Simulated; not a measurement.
How long does r²SCAN take for BN2H2F?

BN2H2F (SMILES N#[N+][BH2-]F) has 6 atoms, and is taken here as neutral and with spin multiplicity 1. A run at the r²SCAN-D4/def2-SVP level (66 basis functions) finished in 1.3 s, on 1 thread of an Arm Neoverse V2. Every run below took under ten seconds.

Neighbour distances: B–F 1.38 Å, N–N 1.11 Å, B–N 1.46 Å, B–H 1.20 Å. Single points, computed with an electronic-structure code. Each run used 1 thread of an Arm Neoverse V2.

Method     Basis                    Energy (hartree)  Wall time  Notes
r²SCAN-D4  def2-SVP (66 functions)  −235.12375        1.3 s      no search from other starts
HF         STO-3G (22 functions)    −231.04452        0.08 s

No cost ratio is given, since the runs differ in settings.

The r²SCAN-D4/def2-SVP run was launched with:
    dft run input.yaml --threads 1 --pin off --max-ram 2610MiB --events-out events.jsonl --progress --plain --runs-dir runs

Each time is the wall time of a single run on a host shared with other jobs, which makes it rough. The program was a development build of December 2026, and later builds may differ in speed. Unless noted, its times include a search for a lower state from other starts. Results belong to these settings; their convergence is not shown here.
